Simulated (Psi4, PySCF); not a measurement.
# C2HF4: ωB97X-D and M06-2X

C2HF4 (SMILES F[CH]C(F)(F)F) has 7 atoms, and is taken here as neutral and with spin multiplicity 2. A run at the M06-2X/def2-TZVP level (192 basis functions) needed 22 s in PySCF, on 1 thread of an Arm Neoverse V2.

Neighbour distances: C–F 1.32 to 1.34 Å, C–C 1.49 Å, C–H 1.09 Å. Single point, computed with PySCF 2.14.0 (with in-house routines). Settings: def2-TZVP (192 functions); unrestricted; density fitting. M06-2X took 22 s on 1 thread of an Arm Neoverse V2. Result: energy −476.16372 hartree, dipole 1.80 D.

Another geometry was used too. Neighbour distances: C–F 1.32 to 1.34 Å, C–C 1.53 Å, C–H 1.09 Å. Single point, run with Psi4 1.11. Settings: def2-SVP (89 functions); unrestricted; density fitting; ωB97X-D. Result: energy −475.61134 hartree, dipole 1.44 D.

The ωB97X-D/def2-SVP run was launched with `psi4 -n 1 input.in input.out`.

Each time is the wall time of a single run on a host shared with other jobs, which makes it rough. Results belong to these settings; their convergence is not shown here.
